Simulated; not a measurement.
Timings for BSiH2OCl: r²SCAN, CCSD(T) and more

BSiH2OCl (SMILES [SiH]OBCl) has 6 atoms, and is taken here as neutral and with spin multiplicity 1. A run at the CCSD(T)/def2-TZVP level (148 basis functions) needed 47 s, on 1 thread of an AMD EPYC 7R43 (Zen 3). Every run below took under a minute.

Neighbour distances include: B–Cl 1.74 Å, Si–O 1.63 Å, B–O 1.30 Å, Si–H 1.49 Å. Single points, run with an electronic-structure code. Each one ran with 1 thread of an AMD EPYC 7R43 (Zen 3).

Method     Basis                    Energy (hartree)  HOMO–LUMO gap (eV)  Wall time  Notes
r²SCAN-D4  def2-SVP (74 functions)  −850.60592        2.74                3.0 s      no search from other starts
HF         STO-3G (30 functions)    −839.64393        –                   0.41 s

No cost ratio is given, since the runs differ in settings.

Another geometry was used too. Neighbour distances include: B–Cl 1.77 Å, Si–O 1.68 Å, B–O 1.33 Å, Si–H 1.54 Å. Single point, run with an electronic-structure code. Settings: def2-TZVP (148 functions). CCSD(T) (12 frozen orbitals) took 47 s on 1 thread of an AMD EPYC 7R43 (Zen 3). Result: energy −849.96171 hartree, correlation energy −0.67339 hartree.

The CCSD(T)/def2-TZVP run was launched with:
    dft run input.yaml --threads 1 --pin off --max-ram 2610MiB --events-out events.jsonl --progress --plain --runs-dir runs

Each time is the wall time of a single run on a host shared with other jobs, which makes it rough. The program was a development build of December 2026, and later builds may differ in speed. Unless noted, its times include a search for a lower state from other starts. Results belong to these settings; their convergence is not shown here.
